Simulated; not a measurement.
# How long does PBE0 take for Al9As9H24?

Al9As9H24 has 42 atoms, and is taken here as neutral and with spin multiplicity 3, which need not be its ground state. A run at the PBE0-D4/def2-TZVP level (909 basis functions) took 60 s, on one NVIDIA H100 GPU and 4 threads of an AMD EPYC 7R13 (Zen 3).

Neighbour distances: Al–As 2.48 to 2.57 Å, As–H 1.53 Å, Al–H 1.60 Å. Single points, run with an electronic-structure code. Settings: def2-TZVP (909 functions); unrestricted; no search from other starts; density fitting. Each run used one NVIDIA H100 GPU and 4 threads of an AMD EPYC 7R13 (Zen 3).
- PBE-D4 (started from an earlier run): 36 s; energy −22315.40433 hartree
- PBE0-D4: 60 s; energy −22316.21470 hartree

No ratio is drawn from the two times, since the runs differ in settings.

The PBE0-D4 run was launched with `dft run in.yaml --threads 4 --pin off --events-out ev --progress --plain --max-ram 66560MiB --backend cuda --devices 0, --max-vram 37GiB`.

Times are wall-clock times, each measured once on a host shared with other jobs, which makes it rough. Other jobs may have used the GPU too. The program was a development build of December 2026, and later builds may differ in speed. The results hold for the settings shown, and need not be converged.
